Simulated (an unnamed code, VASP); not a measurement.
# Al48O72: results and run times by method

The system is a disordered cell of composition Al48O72. A run at the HSE06 level (120 atoms, 1×1×1 k mesh) took 25 min in VASP, with 8 MPI ranks on an Intel Xeon Platinum 8375C (Ice Lake).

Cell: 120 atoms, edges of 10.216, 10.216 and 13.925 Å, angles of 90°, 90° and 120°, 10.49 Å³ per atom. Single points with forces and stress, run with VASP 6.6.1. Settings: plane waves to 520 eV with PAW (Al, O); a 1×1×1 k mesh; no spin polarisation.

| Method | Gap (eV) | Pressure (GPa) | Largest force (eV/Å) | Wall time | Hardware | Notes |
| --- | --- | --- | --- | --- | --- | --- |
| PBEsol | 3.29 | 1.3 | 0.064 | 27 min | 1 MPI rank, AMD EPYC 7R13 (Zen 3) |  |
| HSE06 | 5.09 | −1.0 | 0.334 | 25 min | 8 MPI ranks, Intel Xeon Platinum 8375C (Ice Lake) | PRECFOCK = Fast |

No ratio is drawn from the two times, since the runs differ in hardware and settings. The gap is 1.80 eV wider with HSE06 than with PBEsol. The time of HSE06 includes a first step with PBE, which took 5.3 min.

The cell is the same as above. Single point with forces, populations and analysis of states, computed with the unnamed code. Settings: plane waves to 420 eV with PAW; a 1×1×1 k mesh; no spin polarisation. HSE06 result: gap 5.11 eV, largest force 0.370 eV/Å.

Each step of the HSE06 (VASP) run was launched with `mpirun -np 8 vasp_gam > vasp.out`.

Times are wall-clock times, each measured once on a host shared with other jobs, which makes it rough. The unnamed code was a development build of December 2026. Gaps lie between the cell's highest filled and lowest empty level on the k mesh. The 1×1×1 mesh is coarse, and a denser one would cost more. Results belong to these settings; their convergence is not shown here.
